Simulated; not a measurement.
# MgSi53 at 3 levels of theory: results, times and hardware

The system is a supercell of composition MgSi53 with a charge of −2 per cell. A run at the HSE06 level (54 atoms, 1×1×1 shifted k mesh) took 38 s, on 8 threads of an Intel Xeon Platinum 8559C (Emerald Rapids), building on an earlier run. Every run below took under a minute.

Cell: 54 atoms, edges of 11.603 Å, angles of 60°, 20.46 Å³ per atom. Single points with forces, run with an electronic-structure code. Settings: no spin polarisation. Each run used 8 threads of an Intel Xeon Platinum 8559C (Emerald Rapids).

| Method | Basis | k mesh | Gap (eV) | Largest force (eV/Å) | Wall time | Notes |
| --- | --- | --- | --- | --- | --- | --- |
| PBE | PAW (an earlier set), 420 eV | 2×2×2 shifted | 0.36 | 0.011 | 9.0 s | started from an earlier run; also populations and analysis of states |
| r²SCAN | PAW (an earlier set), 500 eV | 2×2×2 shifted | 0.52 | 0.063 | 19 s |  |
| HSE06 | PAW (an earlier set), 420 eV | 1×1×1 shifted | – | 0.235 | 38 s | started from an earlier run; also populations and analysis of states |

No ratio to PBE is drawn for r²SCAN or HSE06, since the runs differ in settings. At one k point in this cell, the results of HSE06 may be off.

The HSE06 run was launched with `dft run input.yaml --threads 8 --pin off --max-ram 18841MiB --backend cpu --events-out ev --progress --plain --runs-dir out`.

Each time is the wall time of a single run on a shared host, where other jobs can slow it. The times of the program are those of a development build of December 2026. Gaps lie between the cell's highest filled and lowest empty level on the k mesh. The results hold for the settings shown, and need not be converged.
